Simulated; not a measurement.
W16O47I: results and run times by method

The system is a supercell of composition W16O47I with a charge of +1 per cell. A run at the r²SCAN level (64 atoms, 2×2×3 k mesh) finished in 2.2 min, on 4 threads of an Intel Xeon Platinum 8259CL (Cascade Lake). Every run below took under ten minutes.

Starting cell: 64 atoms, edges of 10.577, 10.577 and 7.863 Å, angles of 90°, 13.74 Å³ per atom. Relaxation of the atoms, run with an electronic-structure code. Further output: populations and field gradients. Settings: plane waves to 420 eV with PAW; a 2×2×3 k mesh; no spin polarisation. PBE took 7.4 min on 4 threads of an Intel Xeon Platinum 8259CL (Cascade Lake). Result: gap 1.01 eV.

Cell: 64 atoms, edges of 10.577, 10.577 and 7.863 Å, angles of 90°, 13.74 Å³ per atom. Its atoms' positions may differ from those above. Single point with forces, stress, populations and field gradients, run with an electronic-structure code. Settings: plane waves to 500 eV with PAW; a 2×2×3 k mesh; no spin polarisation. r²SCAN took 2.2 min on 4 threads of an Intel Xeon Platinum 8259CL (Cascade Lake). Result: gap 1.29 eV, largest force 0.533 eV/Å.

The forces show that the atoms are well away from equilibrium.

The r²SCAN run was launched with:
    dft run input.yaml --threads 4 --pin off --max-ram 8192MiB --backend cpu --events-out ev --progress --plain --runs-dir out

Each time is the wall time of a single run on a shared host, where other jobs can slow it. The times of the program are those of a development build of December 2026. Gaps lie between the cell's highest filled and lowest empty level on the k mesh. Results belong to these settings; their convergence is not shown here.
